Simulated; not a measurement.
# Mn2O2 at 5 levels of theory: results, times and hardware

Mn2O2 has 4 atoms, and is taken here with a charge of −1 and with spin multiplicity 2. A run at the PBE0-D4/def2-TZVPD level (176 basis functions) finished in 7.0 s, on 4 threads of an Arm Neoverse V2, building on an earlier run. Every run below took under a minute.

Neighbour distances: Mn–Mn 2.87 Å, Mn–O 1.70 to 1.91 Å. Single points, computed with an electronic-structure code. Settings: def2-TZVPD (176 functions); unrestricted; no search from other starts; started from an earlier run. Hardware for each run: 4 threads of an Arm Neoverse V2.

| Method | Energy (hartree) | Wall time | Notes |
| --- | --- | --- | --- |
| LDA | −2446.87002 | 1.8 s |  |
| PBE-D4 | −2452.01595 | 3.7 s | also forces |
| r²SCAN-D4 | −2452.51448 | 9.0 s |  |
| PBE0-D4 | −2452.01143 | 7.0 s |  |
| ωB97M-V | −2452.41600 | 15 s |  |

No ratio to PBE-D4 is drawn for r²SCAN-D4, PBE0-D4 or ωB97M-V, since the runs differ in settings. The highest filled level lies above zero in at least one run, where the extra charge is then held only by the finite basis. ⟨S²⟩ of the unrestricted determinant reaches 5.45, against 0.75 for a pure spin state.

The PBE0-D4 run was launched with `dft run in.yaml --threads 4 --pin off --events-out ev --progress --plain --max-ram 3916MiB`.

Each time is the wall time of a single run on a host shared with other jobs, which makes it rough. The times of the program are those of a development build of December 2026. Results belong to these settings; their convergence is not shown here.
